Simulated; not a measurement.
# What PBEsol and HSE06 cost for BSi128

The system is a supercell of composition BSi128. A run at the HSE06 level (129 atoms, 1×1×1 shifted k mesh) finished in 3.1 min, on one NVIDIA GB300 GPU and 8 threads of an Arm Neoverse V2. Every run below took under five minutes.

Cell: 129 atoms, edges of 15.366 Å, angles of 60°, 19.89 Å³ per atom. Single point with forces, populations and analysis of states, computed with an electronic-structure code. Settings: plane waves to 420 eV with PAW; a 1×1×1 shifted k mesh; spin-polarised; symmetry off. HSE06 took 3.1 min on one NVIDIA GB300 GPU and 8 threads of an Arm Neoverse V2. Result: largest force 0.124 eV/Å.

At one k point in this cell, the results of HSE06 may be off.

Starting cell: 129 atoms, edges of 15.366 Å, angles of 60°, 19.89 Å³ per atom. Its atoms' positions may differ from those above. Relaxation of the atoms, computed with an electronic-structure code. Further output: populations. Settings: plane waves to 420 eV with PAW; a 1×1×1 shifted k mesh; spin-polarised; symmetry off. PBEsol took 46 s on one NVIDIA GB300 GPU and 8 threads of an Arm Neoverse V2. Result: gap 0.18 eV, net moment 1.00 μB.

The HSE06 run was launched with `dft run in.yaml --threads 8 --pin off --max-ram 118750MiB --runs-dir r --events-out ev --progress --plain --backend cuda --devices 0,`.

Each time is the wall time of a single run on a host shared with other jobs, which makes it rough. Other jobs may have used the GPU too. The program was a development build of December 2026, and later builds may differ in speed. With spin, its times can include a search for a lower state. Gaps lie between the cell's highest filled and lowest empty level on the k mesh. Results belong to these settings; their convergence is not shown here.
